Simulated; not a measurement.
# Timings for GeSiF: PBE, CCSDT(Q) and more

GeSiF has 3 atoms, and is taken here with a charge of +1 and with spin multiplicity 3, which need not be its ground state. A run at the CCSDT(Q)/cc-pVDZ level (59 basis functions) took 89 s, on 1 thread of an Arm Neoverse V2.

Neighbour distances: Ge–Si 2.42 Å, Ge–F 1.76 Å. Single points, run with an electronic-structure code. Settings: cc-pVDZ (59 functions); unrestricted. Each run used 1 thread of an Arm Neoverse V2.

| Method | Energy (hartree) | Correlation energy (hartree) | Wall time | Notes |
| --- | --- | --- | --- | --- |
| PBE | −2465.41144 | – | 7.0 s |  |
| B97M-V | −2465.45520 | – | 30 s |  |
| r²SCAN | −2465.87461 | – | 18 s |  |
| HF | −2463.39707 | – | 7.0 s |  |
| B3LYP | −2466.02233 | – | 4.2 s |  |
| PBE0 | −2465.47847 | – | 4.5 s |  |
| ωB97M-V | −2465.80625 | – | 21 s |  |
| B2PLYP | −2465.35121 | – | 8.0 s | 20 frozen orbitals |
| MP2 | −2463.69745 | −0.30047 | 9.0 s | 20 frozen orbitals; density fitting |
| RPA@PBE | −2463.86752 | −0.52107 | 8.5 s | 20 frozen orbitals |
| CCSD(T) | −2463.73664 | −0.33957 | 22 s | 20 frozen orbitals |
| CCSDT(Q) | −2463.73955 | −0.34248 | 89 s | 20 frozen orbitals |

No ratio to PBE is drawn for the higher levels, because of different settings or searches for a lower state. CCSDT(Q) lies 2.91 millihartree below CCSD(T).

The CCSDT(Q) run was launched with `dft run in.yaml --threads 1 --pin off --events-out ev --progress --plain --max-ram 2393MiB`.

Times are wall-clock times, each measured once on a shared host, where other jobs can slow it. The times of the program are those of a development build of December 2026. Unless noted, its times include a search for a lower state from other starts. Results belong to these settings; their convergence is not shown here.
